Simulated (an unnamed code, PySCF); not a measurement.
# What r²SCAN and CCSD(T) cost for CH11FSi4

CH11FSi4 (SMILES F[SiH2][SiH2]C[SiH2][SiH3]) has 17 atoms, and is taken here as neutral and with spin multiplicity 1. A run at the CCSD(T)/def2-SVP level (155 basis functions) needed 23 s in the unnamed code, on 4 threads of an Arm Neoverse V2.

Neighbour distances include: Si–Si 2.35 Å, Si–F 1.64 Å, Si–C 1.89 Å, Si–H 1.49 to 1.50 Å. Single points, computed with the unnamed code. Hardware for each run: 4 threads of an Arm Neoverse V2.

| Method | Basis | Energy (hartree) | Correlation energy (hartree) | Wall time | Notes |
| --- | --- | --- | --- | --- | --- |
| MP2 | def2-TZVPP (384 functions) | −1300.53733 | −0.93026 | 11 s | 22 frozen orbitals |
| CCSD(T) | def2-SVP (155 functions) | −1299.86461 | −0.84577 | 23 s | 22 frozen orbitals |

No ratio is drawn from the two times, since the runs differ in settings.

Another geometry was used too. Neighbour distances include: Si–Si 2.30 to 2.31 Å, Si–F 1.62 Å, Si–C 1.90 to 1.91 Å, Si–H 1.46 to 1.47 Å. NMR calculation with field gradients and fields on a grid, computed with PySCF 2.14.0 (with in-house routines). Settings: pcSseg-1 (185 functions); density fitting; PBE0. Result: mean C shielding 201.1 ppm, mean H shielding 28.19 ppm, HOMO–LUMO gap 7.62 eV.

Another geometry was used too. Neighbour distances include: Si–Si 2.30 to 2.31 Å, Si–F 1.62 Å, Si–C 1.90 to 1.91 Å, Si–H 1.46 to 1.48 Å. Single point, computed with the unnamed code. Settings: def2-SVP (155 functions); no search from other starts. r²SCAN-D4 took 2.1 s on 4 threads of an Arm Neoverse V2. Result: energy −1301.92941 hartree.

The CCSD(T)/def2-SVP run was launched with `dft run input.yaml --threads 4 --pin off --max-ram 7830MiB --events-out events.jsonl --progress --plain --runs-dir runs`.

Each time is the wall time of a single run on a shared host, where other jobs can slow it. The unnamed code was a development build of December 2026, and later builds may differ in speed. Unless noted, its times include a search for a lower state from other starts. Results belong to these settings; their convergence is not shown here.
